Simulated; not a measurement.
# C8H14In2 at 8 levels of theory: results, times and hardware

C8H14In2 has 24 atoms, and is taken here as neutral and with spin multiplicity 1. A run at the CCSD(T)/def2-SVP level (234 basis functions) took 9.5 s, on one NVIDIA H100 GPU and 2 threads of an AMD EPYC 7R13 (Zen 3), building on an earlier run. Every run below took under ten seconds.

Neighbour distances: In–In 3.28 Å, In–C 2.17 to 2.35 Å, C–C 1.24 Å, C–H 1.08 to 1.11 Å. Single points, run with an electronic-structure code. Settings: no search from other starts; core potential; started from an earlier run. Each one ran with one NVIDIA H100 GPU and 2 threads of an AMD EPYC 7R13 (Zen 3).

| Method | Basis | Energy (hartree) | Correlation energy (hartree) | HOMO–LUMO gap (eV) | Dipole (D) | Wall time | Notes |
| --- | --- | --- | --- | --- | --- | --- | --- |
| PBE-D4 | def2-SVP (234 functions) | −692.74788 | – | 4.13 | – | 3.0 s |  |
| r²SCAN-D4 | def2-TZVP (432 functions) | −693.48968 | – | 4.46 | 0.09 | 4.3 s | density fitting; also forces |
| HF | def2-TZVP (432 functions) | −689.49109 | – | 11.54 | – | 1.9 s | density fitting |
| HSE06-D4 | def2-TZVP (432 functions) | −693.13056 | – | 5.27 | – | 2.9 s | density fitting |
| PBE0-D4 | def2-SVP (234 functions) | −692.79092 | – | 6.10 | – | 4.6 s |  |
| MP2 | def2-TZVP (432 functions) | −691.39222 | −1.90096 | – | – | 3.1 s | 16 frozen orbitals |
| RPA@PBE | def2-TZVP (432 functions) | −692.34584 | −2.97321 | – | – | 4.9 s | 16 frozen orbitals |
| CCSD(T) | def2-SVP (234 functions) | −690.57340 | −1.44414 | – | – | 9.5 s | 16 frozen orbitals |

No ratio to PBE-D4/def2-SVP is drawn for the higher levels, because of different settings or a start from an earlier run.

The CCSD(T)/def2-SVP run was launched with `dft run in.yaml --threads 2 --pin off --events-out ev --progress --plain --max-ram 22528MiB --backend cuda --devices 0, --max-vram 18GiB`.

Each time is the wall time of a single run on a host shared with other jobs, which makes it rough. Other jobs may have used the GPU too. The program was a development build of December 2026, and later builds may differ in speed. Results belong to these settings; their convergence is not shown here.
